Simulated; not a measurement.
The cost of calculations on CH4NS

CH4NS (SMILES CS[NH-]) has 7 atoms, and is taken here with a charge of −1 and with spin multiplicity 1. A run at the CCSD(T)/def2-SVPD level (99 basis functions) took 9.3 s, on 1 thread of an Arm Neoverse V1. Every run below took under ten seconds.

Neighbour distances: N–S 1.68 Å, C–S 1.84 Å, N–H 1.03 Å, C–H 1.10 to 1.11 Å. Single points, computed with an electronic-structure code. Hardware for each run: 1 thread of an Arm Neoverse V1.

Method   Basis                        Energy (hartree)  Correlation energy (hartree)  Wall time  Notes
MP2      def2-TZVPPD (193 functions)  −492.75712        −0.59624                      5.1 s      7 frozen orbitals
CCSD(T)  def2-SVPD (99 functions)     −492.46275        −0.54943                      9.3 s      7 frozen orbitals

No ratio is drawn from the two times, since the runs differ in settings.

Another geometry was used too. Neighbour distances: N–S 1.62 Å, C–S 1.91 Å, N–H 1.03 Å, C–H 1.09 Å. Single point, run with an electronic-structure code. Settings: def2-SVPD (99 functions); no search from other starts. r²SCAN-D4 took 2.4 s on 1 thread of an Arm Neoverse V1. Result: energy −493.14792 hartree.

The CCSD(T)/def2-SVPD run was launched with:
    dft run input.yaml --threads 1 --pin off --max-ram 2610MiB --events-out events.jsonl --progress --plain --runs-dir runs

Times are wall-clock times, each measured once on a shared host, where other jobs can slow it. The program was a development build of December 2026, and later builds may differ in speed. Unless noted, its times include a search for a lower state from other starts. The results hold for the settings shown, and need not be converged.
